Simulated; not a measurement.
GeP2H3S at 3 levels of theory: results, times and hardware

GeP2H3S (SMILES [PH-]P.[S+]#[Ge-]) has 7 atoms, and is taken here with a charge of −1 and with spin multiplicity 1. A run at the B3LYP/cc-pVTZ level (187 basis functions) needed 28 s, on 1 thread of an Intel Xeon at 2.7 GHz. Every run below took under a minute.

Neighbour distances: Ge–S 2.01 Å, P–P 2.09 Å, P–H 1.37 to 1.40 Å. No bond of normal length joins P2H3 and GeS, which come within 2.90 Å. Single points, computed with an electronic-structure code. Settings: cc-pVTZ (187 functions). Hardware for each run: 1 thread of an Intel Xeon at 2.7 GHz.

Method            Energy (hartree)  Wall time
B3LYP             −3159.93076       28 s
CAM-B3LYP-D3(BJ)  −3159.96140       16 s
PBE0-D3(BJ)       −3159.16592       28 s

No ratio to B3LYP is drawn for CAM-B3LYP-D3(BJ) or PBE0-D3(BJ), because of searches for a lower state.

The B3LYP run was launched with:
    dft run molecule.yaml --threads 1 --pin off --max-ram 2610MiB --events-out events.jsonl --progress --plain --runs-dir runs

Each time is the wall time of a single run on a shared host, where other jobs can slow it. The program was a development build of December 2026, and later builds may differ in speed. Unless noted, its times include a search for a lower state from other starts. The results hold for the settings shown, and need not be converged.
